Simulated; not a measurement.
# C2H8FNOSSi at 2 levels of theory: results, times and hardware

C2H8FNOSSi (SMILES CC(N)(F)[SiH](O)S) has 15 atoms, and is taken here as neutral and with spin multiplicity 1. A geometry optimisation at the PBE0/STO-3G level (51 basis functions) took 4.0 min, on 1 thread of an Arm Neoverse V1.

Neighbour distances at the start include: Si–S 2.17 Å, Si–O 1.66 Å, Si–C 1.92 Å, C–F 1.35 Å. Geometry optimisations, computed with an electronic-structure code. Settings: STO-3G (51 functions). Each run used 1 thread of an Arm Neoverse V1.
- CAM-B3LYP: 4.3 min; energy −986.43226 hartree, dipole 1.78 D
- PBE0: 4.0 min; energy −986.08635 hartree, dipole 1.72 D

No ratio is drawn from the two times, since the runs differ in settings.

The PBE0 run was launched with `dft run input.yaml --threads 1 --pin off --max-ram 2048MiB --backend cpu --events-out ev --progress --plain --runs-dir out`.

Times are wall-clock times, each measured once on a shared host, where other jobs can slow it. The program was a development build of December 2026, and later builds may differ in speed. Unless noted, its times include a search for a lower state from other starts. Results belong to these settings; their convergence is not shown here.
